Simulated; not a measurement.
# Timings for C8H8O2RuS: PBE, PBE0 and more

C8H8O2RuS has 20 atoms, and is taken here with a charge of −1 and with spin multiplicity 2. A run at the PBE0-D4/def2-TZVP level (435 basis functions) finished in 9.0 s, on one NVIDIA H100 GPU and 2 threads of an AMD EPYC 7R13 (Zen 3). Every run below took under a minute.

Neighbour distances include: Ru–S 2.42 Å, Ru–C 1.85 to 2.34 Å, C–O 1.16 Å, C–C 1.43 to 1.50 Å. Single points, computed with an electronic-structure code. Settings: def2-TZVP (435 functions); unrestricted; no search from other starts; density fitting; core potential. Hardware for each run: one NVIDIA H100 GPU and 2 threads of an AMD EPYC 7R13 (Zen 3).
- BLYP-D4 (started from an earlier run): 8.5 s; energy −953.41621 hartree
- PBE-D4 (started from an earlier run): 11 s; energy −952.88888 hartree
- r²SCAN-D4 (started from an earlier run): 12 s; energy −953.32383 hartree
- BHLYP-D4 (started from an earlier run): 7.5 s; energy −953.12221 hartree
- LC-ωPBE (started from an earlier run): 8.5 s; energy −953.09726 hartree
- PBE0-D4: 9.0 s; energy −952.87281 hartree

No ratio to PBE-D4 is drawn for the higher levels, because of different settings or a start from an earlier run. The highest filled level lies above zero in at least one run, where the extra charge is then held only by the finite basis.

The PBE0-D4 run was launched with `dft run in.yaml --threads 2 --pin off --events-out ev --progress --plain --max-ram 32768MiB --backend cuda --devices 0, --max-vram 18GiB`.

Times are wall-clock times, each measured once on a shared host, where other jobs can slow it. Other jobs may have used the GPU too. The times of the program are those of a development build of December 2026. Results belong to these settings; their convergence is not shown here.
